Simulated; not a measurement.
# What r²SCAN and CCSD(T) cost for C2H6ClFSi

C2H6ClFSi (SMILES CC[SiH](F)Cl) has 11 atoms, and is taken here as neutral and with spin multiplicity 1. A run at the CCSD(T)/def2-SVP level (108 basis functions) needed 31 s, on 2 threads of an AMD EPYC (Zen 3).

Neighbour distances include: Si–Cl 2.09 Å, Si–F 1.64 Å, Si–C 1.88 Å, C–C 1.55 Å. Single points, run with an electronic-structure code. Each run used 2 threads of an AMD EPYC (Zen 3).
- PBE0 (def2-TZVPD, 257 functions; also forces): 33 s; energy −929.11975 hartree, HOMO–LUMO gap 8.78 eV, dipole 2.40 D
- MP2 (def2-TZVPP, 261 functions; 13 frozen orbitals): 21 s; energy −928.24539 hartree, correlation energy −0.91228 hartree
- CCSD(T) (def2-SVP, 108 functions; 13 frozen orbitals): 31 s; energy −927.62517 hartree, correlation energy −0.77338 hartree

No ratio to PBE0/def2-TZVPD is drawn for MP2/def2-TZVPP or CCSD(T)/def2-SVP, since the runs differ in settings.

Another geometry was used too. Neighbour distances include: Si–Cl 2.01 Å, Si–F 1.61 Å, Si–C 1.90 Å, C–C 1.53 Å. Single point, run with an electronic-structure code. Settings: def2-SVP (108 functions); no search from other starts. r²SCAN-D4 took 5.4 s on 2 threads of an AMD EPYC (Zen 3). Result: energy −928.95912 hartree.

The CCSD(T)/def2-SVP run was launched with `dft run input.yaml --threads 2 --pin off --max-ram 4350MiB --events-out events.jsonl --progress --plain --runs-dir runs`.

Each time is the wall time of a single run on a host shared with other jobs, which makes it rough. The program was a development build of December 2026, and later builds may differ in speed. Unless noted, its times include a search for a lower state from other starts. Results belong to these settings; their convergence is not shown here.
